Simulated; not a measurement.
# Timings for C3H6BF: PBE0, CCSD(T) and more

C3H6BF (SMILES CC=CBF) has 11 atoms, and is taken here as neutral and with spin multiplicity 3, which need not be its ground state. A run at the CCSD(T)/def2-SVP level (100 basis functions) took 21 s, on 2 threads of an Intel Xeon at 2.7 GHz. Every run below took under a minute.

Neighbour distances include: B–F 1.34 Å, C–C 1.45 to 1.49 Å, B–C 1.54 Å, C–H 1.10 to 1.11 Å. Single points, computed with an electronic-structure code. Settings: unrestricted. Each run used 2 threads of an Intel Xeon at 2.7 GHz.
- MP2 (def2-TZVPP, 239 functions; 5 frozen orbitals): 5.7 s; energy −242.09543 hartree, correlation energy −0.79797 hartree
- CCSD(T) (def2-SVP, 100 functions; 5 frozen orbitals): 21 s; energy −241.72374 hartree, correlation energy −0.70607 hartree

No cost ratio is given, since the runs differ in settings.

Another geometry was used too. Neighbour distances include: B–F 1.33 Å, C–C 1.35 to 1.49 Å, B–C 1.54 Å, C–H 1.10 Å. Single point, computed with an electronic-structure code. Settings: def2-TZVPD (242 functions); unrestricted. PBE0 took 7.5 s on 2 threads of an Intel Xeon at 2.7 GHz. Result: energy −242.34135 hartree.

The CCSD(T)/def2-SVP run was launched with `dft run input.yaml --threads 2 --pin off --max-ram 4350MiB --events-out events.jsonl --progress --plain --runs-dir runs`.

Each time is the wall time of a single run on a shared host, where other jobs can slow it. The times of the program are those of a development build of December 2026. Unless noted, its times include a search for a lower state from other starts. Results belong to these settings; their convergence is not shown here.
